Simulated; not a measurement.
# CH4BF2In: results and run times by method

CH4BF2In (SMILES FB(F)[CH2][InH2]) has 9 atoms, and is taken here as neutral and with spin multiplicity 1. A run at the CCSD(T)/def2-TZVPP level (230 basis functions) took 2.5 min, on 4 threads of an Arm Neoverse V2. Every run below took under five minutes.

Neighbour distances include: In–C 2.19 Å, B–F 1.33 Å, B–C 1.53 Å, In–H 1.72 Å. Single points, run with an electronic-structure code. Settings: core potential. Each one ran with 4 threads of an Arm Neoverse V2.

| Method | Basis | Energy (hartree) | Correlation energy (hartree) | HOMO–LUMO gap (eV) | Dipole (D) | Wall time | Notes |
| --- | --- | --- | --- | --- | --- | --- | --- |
| LDA | def2-TZVPP (230 functions) | −453.15615 | – | 4.01 | – | 1.0 s |  |
| BLYP-D4 | def2-TZVPP (230 functions) | −455.32252 | – | 3.99 | – | 1.9 s |  |
| B97M-V | def2-TZVPP (230 functions) | −455.35557 | – | 4.41 | – | 7.5 s |  |
| r²SCAN-D4 | def2-TZVPP (230 functions) | −455.35677 | – | 4.63 | 2.24 | 3.8 s | also forces |
| HSE06-D4 | def2-TZVPP (230 functions) | −455.12143 | – | 5.24 | – | 2.4 s |  |
| LC-ωPBE | def2-TZVPP (230 functions) | −455.28455 | – | 10.56 | – | 2.0 s |  |
| PBE0-D4 | def2-TZVPP (230 functions) | −455.13546 | – | 6.00 | – | 2.2 s |  |
| PBE-QIDH | def2-TZVPP (230 functions) | −454.89559 | – | – | – | 4.1 s | 8 frozen orbitals |
| MP2 | def2-QZVPP (430 functions) | −454.52220 | −1.30997 | – | – | 14 s | 8 frozen orbitals |
| RPA@PBE | def2-TZVPP (230 functions) | −454.74734 | −1.61539 | – | – | 4.4 s | 8 frozen orbitals |
| CCSD(T) | def2-TZVPP (230 functions) | −454.30778 | −1.10870 | – | – | 2.5 min | 8 frozen orbitals |

With matching settings and hardware, PBE-QIDH/def2-TZVPP took about 4.1 times as long as LDA/def2-TZVPP, RPA@PBE/def2-TZVPP about 4.4 times and CCSD(T)/def2-TZVPP about 150 times. No ratio to LDA/def2-TZVPP is drawn for r²SCAN-D4/def2-TZVPP or MP2/def2-QZVPP, since the runs differ in settings.

The CCSD(T)/def2-TZVPP run was launched with `dft run in.yaml --threads 4 --pin off --events-out ev --progress --plain --max-ram 10444MiB`.

Each time is the wall time of a single run on a shared host, where other jobs can slow it. The program was a development build of December 2026, and later builds may differ in speed. Unless noted, its times include a search for a lower state from other starts. The results hold for the settings shown, and need not be converged.
